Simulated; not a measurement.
# NaB2GeH3: results and run times by method

NaB2GeH3 has 7 atoms, and is taken here as neutral and with spin multiplicity 1. A run at the CCSD(T)/def2-TZVP level (160 basis functions) finished in 52 s, on 2 threads of an Arm Neoverse V1. Every run below took under a minute.

Neighbour distances include: Na–Ge 2.93 Å, B–Ge 1.95 to 1.97 Å, Na–B 2.48 Å, B–B 1.62 Å. Single points, run with an electronic-structure code. Hardware for each run: 2 threads of an Arm Neoverse V1.
- PBE0 (def2-TZVPD, 190 functions; also forces): 6.9 s; energy −2290.31732 hartree, HOMO–LUMO gap 3.72 eV, dipole 9.10 D
- CCSD(T) (def2-TZVP, 160 functions; 12 frozen orbitals): 52 s; energy −2288.95392 hartree, correlation energy −0.69138 hartree

No ratio is drawn from the two times, since the runs differ in settings.

The CCSD(T)/def2-TZVP run was launched with `dft run input.yaml --threads 2 --pin off --max-ram 4350MiB --events-out events.jsonl --progress --plain --runs-dir runs`.

Each time is the wall time of a single run on a shared host, where other jobs can slow it. The program was a development build of December 2026, and later builds may differ in speed. Unless noted, its times include a search for a lower state from other starts. The results hold for the settings shown, and need not be converged.
